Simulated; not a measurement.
# Timings for SnSi2Cl: HF and r²SCAN

SnSi2Cl (SMILES [Si]=[Sn]=[Si]Cl) has 4 atoms, and is taken here as neutral and with spin multiplicity 2. A run at the r²SCAN-D4/def2-SVP level (80 basis functions) needed 17 s, on 1 thread of an AMD EPYC (Zen 3). Every run below took under a minute.

Neighbour distances: Sn–Si 2.52 to 2.64 Å, Si–Cl 2.13 Å. Single points, run with an electronic-structure code. Settings: unrestricted. Each run used 1 thread of an AMD EPYC (Zen 3).
- r²SCAN-D4 (def2-SVP, 80 functions; no search from other starts; core potential): 17 s; energy −1253.09193 hartree
- HF (STO-3G, 54 functions): 47 s; energy −6988.99749 hartree

No cost ratio is given, since the runs differ in settings. ⟨S²⟩ of the unrestricted determinant reaches 1.95, against 0.75 for a pure spin state.

The r²SCAN-D4/def2-SVP run was launched with `dft run input.yaml --threads 1 --pin off --max-ram 2610MiB --events-out events.jsonl --progress --plain --runs-dir runs`.

Each time is the wall time of a single run on a host shared with other jobs, which makes it rough. The program was a development build of December 2026, and later builds may differ in speed. Unless noted, its times include a search for a lower state from other starts. Results belong to these settings; their convergence is not shown here.
